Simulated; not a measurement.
# What HF and r²SCAN cost for C2H6ClFSi2

C2H6ClFSi2 (SMILES FC1[SiH2]C[SiH]1Cl) has 12 atoms, and is taken here as neutral and with spin multiplicity 1. A run at the r²SCAN-D4/def2-SVP level (126 basis functions) needed 4.2 s, on 2 threads of an Intel Xeon at 2.7 GHz. Every run below took under ten seconds.

Neighbour distances include: Si–Cl 2.01 Å, Si–C 1.92 to 1.94 Å, C–F 1.39 Å, Si–H 1.46 Å. Single points, run with an electronic-structure code. Hardware for each run: 2 threads of an Intel Xeon at 2.7 GHz.

| Method | Basis | Energy (hartree) | Wall time | Notes |
| --- | --- | --- | --- | --- |
| r²SCAN-D4 | def2-SVP (126 functions) | −1218.24302 | 4.2 s | no search from other starts |
| HF | STO-3G (48 functions) | −1202.20325 | 0.59 s |  |

No cost ratio is given, since the runs differ in settings.

The r²SCAN-D4/def2-SVP run was launched with `dft run input.yaml --threads 2 --pin off --max-ram 4350MiB --events-out events.jsonl --progress --plain --runs-dir runs`.

Each time is the wall time of a single run on a host shared with other jobs, which makes it rough. The times of the program are those of a development build of December 2026. Unless noted, its times include a search for a lower state from other starts. The results hold for the settings shown, and need not be converged.
